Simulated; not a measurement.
# The cost of calculations on C4H6F4

C4H6F4 has 14 atoms, and is taken here with a charge of +1 and with spin multiplicity 2. A run at the CCSD(T)/def2-TZVPP level (332 basis functions) took 5.2 min, on one NVIDIA H100 GPU and 2 threads of an AMD EPYC 7R13 (Zen 3).

Neighbour distances: C–F 1.36 to 1.38 Å, C–C 1.50 to 1.53 Å, C–H 1.09 Å. Single points, run with an electronic-structure code. Settings: unrestricted. Hardware for each run: one NVIDIA H100 GPU and 2 threads of an AMD EPYC 7R13 (Zen 3).

| Method | Basis | Energy (hartree) | Correlation energy (hartree) | Wall time | Notes |
| --- | --- | --- | --- | --- | --- |
| PBE-D4 | def2-TZVPP (332 functions) | −554.67219 | – | 15 s |  |
| r²SCAN-D4 | def2-TZVPP (332 functions) | −554.98583 | – | 17 s |  |
| B3LYP-D4 | def2-TZVPP (332 functions) | −555.23811 | – | 28 s |  |
| PBE0-D4 | def2-TZVPP (332 functions) | −554.66100 | – | 22 s |  |
| ωB97M-V | def2-TZVPP (332 functions) | −555.04283 | – | 22 s |  |
| B2PLYP | def2-TZVPP (332 functions) | −554.85868 | – | 29 s | 8 frozen orbitals |
| MP2 | def2-QZVPP (636 functions) | −554.32675 | −1.79959 | 48 s | 8 frozen orbitals |
| CCSD(T) | def2-TZVPP (332 functions) | −554.26318 | −1.76014 | 5.2 min | 8 frozen orbitals |

No ratio to PBE-D4/def2-TZVPP is drawn for the higher levels, because of different settings or searches for a lower state.

The CCSD(T)/def2-TZVPP run was launched with `dft run in.yaml --threads 2 --pin off --events-out ev --progress --plain --max-ram 32768MiB --backend cuda --devices 0, --max-vram 18GiB`.

Each time is the wall time of a single run on a shared host, where other jobs can slow it. Other jobs may have used the GPU too. The program was a development build of December 2026, and later builds may differ in speed. Unless noted, its times include a search for a lower state from other starts. Results belong to these settings; their convergence is not shown here.
